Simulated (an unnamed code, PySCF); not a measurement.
# C5H6O2Se at 4 levels of theory: results, times and hardware

C5H6O2Se (SMILES O=C(O)C1C=C[Se]C1) has 14 atoms, and is taken here as neutral and with spin multiplicity 1. A run at the CCSD(T)/def2-SVP level (160 basis functions) needed 48 s in the unnamed code, on 4 threads of an Intel Xeon Platinum 8259CL (Cascade Lake).

Neighbour distances include: C–Se 1.90 to 1.99 Å, C–O 1.21 to 1.35 Å, C–C 1.35 to 1.54 Å, O–H 0.98 Å. Single points, computed with the unnamed code. Hardware for each run: 4 threads of an Intel Xeon Platinum 8259CL (Cascade Lake).

| Method | Basis | Energy (hartree) | Correlation energy (hartree) | Wall time | Notes |
| --- | --- | --- | --- | --- | --- |
| MP2 | def2-TZVPP (349 functions) | −2744.07212 | −1.54406 | 14 s | 16 frozen orbitals |
| CCSD(T) | def2-SVP (160 functions) | −2743.18493 | −1.35178 | 48 s | 16 frozen orbitals |

No ratio is drawn from the two times, since the runs differ in settings.

Another geometry was used too. Neighbour distances include: C–Se 1.89 to 1.98 Å, C–O 1.20 to 1.33 Å, C–C 1.33 to 1.52 Å, O–H 0.97 Å. TDDFT calculation with polarisability, run with PySCF 2.14.0 (with in-house routines). Settings: def2-SVPD (235 functions); density fitting; PBE0 (6 singlets and 2 triplets). Result: lowest singlet excitation 4.09 eV, HOMO–LUMO gap 5.27 eV.

Another geometry was used too. Neighbour distances include: C–Se 1.88 to 1.98 Å, C–O 1.20 to 1.34 Å, C–C 1.33 to 1.53 Å, O–H 0.97 Å. Single point, computed with the unnamed code. Settings: def2-SVP (160 functions); no search from other starts. r²SCAN-D4 took 2.1 s on 4 threads of an Intel Xeon Platinum 8259CL (Cascade Lake). Result: energy −2745.40195 hartree.

The CCSD(T)/def2-SVP run was launched with `dft run input.yaml --threads 4 --pin off --max-ram 7830MiB --events-out events.jsonl --progress --plain --runs-dir runs`.

Each time is the wall time of a single run on a host shared with other jobs, which makes it rough. The times of the unnamed code are those of a development build of December 2026. Unless noted, its times include a search for a lower state from other starts. Results belong to these settings; their convergence is not shown here.
